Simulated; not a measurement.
# How long does CCSD(T) take for CH6BNaOSi?

CH6BNaOSi has 11 atoms, and is taken here as neutral and with spin multiplicity 1. A run at the CCSD(T)/def2-SVP level (105 basis functions) needed 11 s, on 2 threads of an Arm Neoverse V1. Every run below took under a minute.

Neighbour distances include: Si–O 1.66 Å, Na–O 2.29 Å, Na–C 2.40 Å, Na–B 2.51 Å. Single points, computed with an electronic-structure code. Each run used 2 threads of an Arm Neoverse V1.
- PBE0 (def2-TZVPD, 246 functions; also forces): 11 s; energy −593.32300 hartree, HOMO–LUMO gap 3.71 eV, dipole 6.60 D
- MP2 (def2-TZVPP, 251 functions; 9 frozen orbitals): 6.3 s; energy −592.66504 hartree, correlation energy −0.82216 hartree
- CCSD(T) (def2-SVP, 105 functions; 9 frozen orbitals): 11 s; energy −592.10405 hartree, correlation energy −0.59027 hartree

No ratio to PBE0/def2-TZVPD is drawn for MP2/def2-TZVPP or CCSD(T)/def2-SVP, since the runs differ in settings.

The CCSD(T)/def2-SVP run was launched with `dft run input.yaml --threads 2 --pin off --max-ram 4350MiB --events-out events.jsonl --progress --plain --runs-dir runs`.

Times are wall-clock times, each measured once on a host shared with other jobs, which makes it rough. The program was a development build of December 2026, and later builds may differ in speed. Unless noted, its times include a search for a lower state from other starts. The results hold for the settings shown, and need not be converged.
